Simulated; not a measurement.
Timings for C2H9ClSi2: PBE, CCSD(T) and more

C2H9ClSi2 (SMILES [SiH3]CC([SiH3])Cl) has 14 atoms, and is taken here as neutral and with spin multiplicity 1. A run at the CCSD(T)/def2-TZVPP level (314 basis functions) finished in 3.8 s, on one NVIDIA H100 GPU and 2 threads of an AMD EPYC 7R13 (Zen 3).

Neighbour distances include: C–Cl 1.81 Å, Si–C 1.89 Å, C–C 1.51 Å, Si–H 1.48 to 1.49 Å. Single points, run with an electronic-structure code. Hardware for each run: one NVIDIA H100 GPU and 2 threads of an AMD EPYC 7R13 (Zen 3).

Method     Basis                       Energy (hartree)  Correlation energy (hartree)  HOMO–LUMO gap (eV)  Dipole (D)  Wall time  Notes
PBE-D4     def2-TZVPP (314 functions)  −1120.26188       –                             5.64                1.21        2.0 s      also forces
r²SCAN-D4  def2-TZVPP (314 functions)  −1120.73000       –                             6.18                1.33        2.5 s      also forces
B3LYP-D4   def2-TZVPP (314 functions)  −1120.95108       –                             7.46                1.31        2.2 s      also forces
PBE0-D4    def2-TZVPP (314 functions)  −1120.37563       –                             7.89                –           1.8 s
ωB97X-V    def2-TZVPP (314 functions)  −1120.68655       –                             12.35               –           2.8 s
B2PLYP     def2-TZVPP (314 functions)  −1120.40871       –                             –                   –           2.6 s      17 frozen orbitals
MP2        def2-QZVPP (594 functions)  −1119.28779       −0.85833                      –                   –           4.0 s      17 frozen orbitals
CCSD(T)    def2-TZVPP (314 functions)  −1119.30372       −0.90886                      –                   –           3.8 s      17 frozen orbitals

No ratio to PBE-D4/def2-TZVPP is drawn for the higher levels, because of different settings or a GPU on a shared host.

The CCSD(T)/def2-TZVPP run was launched with:
    dft run in.yaml --threads 2 --pin off --events-out ev --progress --plain --max-ram 22528MiB --backend cuda --devices 0, --max-vram 18GiB

Times are wall-clock times, each measured once on a host shared with other jobs, which makes it rough. Other jobs may have used the GPU too. The program was a development build of December 2026, and later builds may differ in speed. Unless noted, its times include a search for a lower state from other starts. Results belong to these settings; their convergence is not shown here.
